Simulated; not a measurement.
# How long does PBE0 take for CH6GeOSn?

CH6GeOSn has 10 atoms, and is taken here as neutral and with spin multiplicity 3, which need not be its ground state. A run at the PBE0/def2-TZVPD level (241 basis functions) took 17 s, on 2 threads of an Arm Neoverse V1. Every run below took under a minute.

Neighbour distances include: Sn–O 2.03 Å, Ge–O 1.82 Å, Ge–C 1.98 Å, Sn–H 1.84 Å. Single point, computed with an electronic-structure code. Settings: def2-TZVPD (241 functions); unrestricted; core potential. PBE0 took 17 s on 2 threads of an Arm Neoverse V1. Result: energy −2407.84910 hartree.

Another geometry was used too. Neighbour distances include: Sn–O 1.99 Å, Ge–O 1.76 Å, Ge–C 1.96 Å, Sn–H 1.92 Å. Single point, run with an electronic-structure code. Settings: def2-SVP (116 functions); unrestricted; no search from other starts; core potential. r²SCAN-D4 took 5.1 s on 2 threads of an Arm Neoverse V1. Result: energy −2407.84382 hartree.

The PBE0/def2-TZVPD run was launched with `dft run input.yaml --threads 2 --pin off --max-ram 4350MiB --events-out events.jsonl --progress --plain --runs-dir runs`.

Times are wall-clock times, each measured once on a shared host, where other jobs can slow it. The times of the program are those of a development build of December 2026. Unless noted, its times include a search for a lower state from other starts. The results hold for the settings shown, and need not be converged.
